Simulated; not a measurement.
# C3H4F2 at 9 levels of theory: results, times and hardware

C3H4F2 has 9 atoms, and is taken here with a charge of +1 and with spin multiplicity 2. A run at the CCSD(T)/def2-SVP level (90 basis functions) took 2.3 min, on 1 thread of an Arm Neoverse V1.

Neighbour distances: C–F 1.33 to 1.39 Å, C–C 1.32 to 1.48 Å, C–H 1.08 to 1.09 Å. Single points, computed with an electronic-structure code. Settings: def2-SVP (90 functions); unrestricted. Each one ran with 1 thread of an Arm Neoverse V1.

| Method | Energy (hartree) | Correlation energy (hartree) | Wall time | Notes |
| --- | --- | --- | --- | --- |
| PBE | −315.41505 | – | 11 s |  |
| revPBE | −315.66136 | – | 11 s |  |
| r²SCAN | −315.59317 | – | 23 s |  |
| HF | −314.17597 | – | 3.3 s |  |
| B3LYP | −315.75000 | – | 16 s |  |
| CAM-B3LYP | −315.63154 | – | 18 s |  |
| PBE0 | −315.41823 | – | 14 s |  |
| MP2 | −314.90081 | −0.72484 | 3.9 s | 5 frozen orbitals |
| CCSD(T) | −314.96152 | −0.78555 | 2.3 min | 5 frozen orbitals |

No ratio to PBE is drawn for the higher levels, because of different settings or searches for a lower state. MP2 gives 92 % of the correlation energy of CCSD(T).

The CCSD(T) run was launched with `dft run in.yaml --threads 1 --pin off --max-ram 2610MiB --events-out events.jsonl --progress --plain --runs-dir runs`.

Each time is the wall time of a single run on a shared host, where other jobs can slow it. The times of the program are those of a development build of December 2026. Unless noted, its times include a search for a lower state from other starts. The results hold for the settings shown, and need not be converged.
